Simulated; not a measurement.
# Timings for Mg2SeO: PBE, G₀W₀@PBE and more

The system is a crystal of composition Mg2SeO. A run at the G₀W₀@PBE level (4 atoms, 4×4×4 k mesh) took 6.4 min, on 2 threads of an Arm Neoverse V1. Every run below took under ten minutes.

Cell: 4 atoms, space group P4/mmm, edges of 3.548, 3.548 and 4.920 Å, angles of 90°, 15.48 Å³ per atom. Single points, run with an electronic-structure code. Settings: no spin polarisation.
- PBE (plane waves to 420 eV with PAW; 8×8×6 mesh; also forces, stress and bands on a path): 2.3 s on 2 threads of an Arm Neoverse V2; gap 2.39 eV, pressure 2.3 GPa
- r²SCAN (plane waves to 500 eV with PAW; 6×6×4 mesh; also forces and stress): 3.1 s on 2 threads of an Arm Neoverse V2; gap 3.16 eV, pressure 0.0 GPa
- HSE06 (plane waves to 420 eV with PAW; 4×4×4 mesh; also forces, stress, bands on a path and fields on a grid): 17 s on 4 threads of an AMD EPYC 9R14 (Zen 4); gap 3.61 eV, pressure −0.1 GPa
- G₀W₀@HSE06 (plane waves to 420 eV with PAW; 4×4×4 mesh; 232 empty bands; screening to 140 eV; contour deformation): 3.7 min on 2 threads of an Arm Neoverse V1; gap 4.28 eV
- G₀W₀@LDA (plane waves to 420 eV with PAW; 4×4×4 mesh; 232 empty bands; screening to 140 eV; contour deformation): 97 s on 2 threads of an Arm Neoverse V1; gap 3.62 eV
- G₀W₀@PBE (plane waves to 420 eV with PAW; 4×4×4 mesh; 427 empty bands; screening to 210 eV; contour deformation): 6.4 min on 2 threads of an Arm Neoverse V1; gap 3.70 eV

No ratio to PBE is drawn for the higher levels, since the runs differ in hardware or settings. The 4.28 eV of G₀W₀@HSE06 is a quasiparticle gap; its starting point has 3.61 eV.

The G₀W₀@PBE run was launched with `dft run input.yaml --threads 2 --pin off --max-ram 3686MiB --backend cpu --events-out ev --progress --plain --runs-dir out`.

Each time is the wall time of a single run on a shared host, where other jobs can slow it. The times of the program are those of a development build of December 2026. Gaps are read on the k mesh, which can miss the band edges. The results hold for the settings shown, and need not be converged.
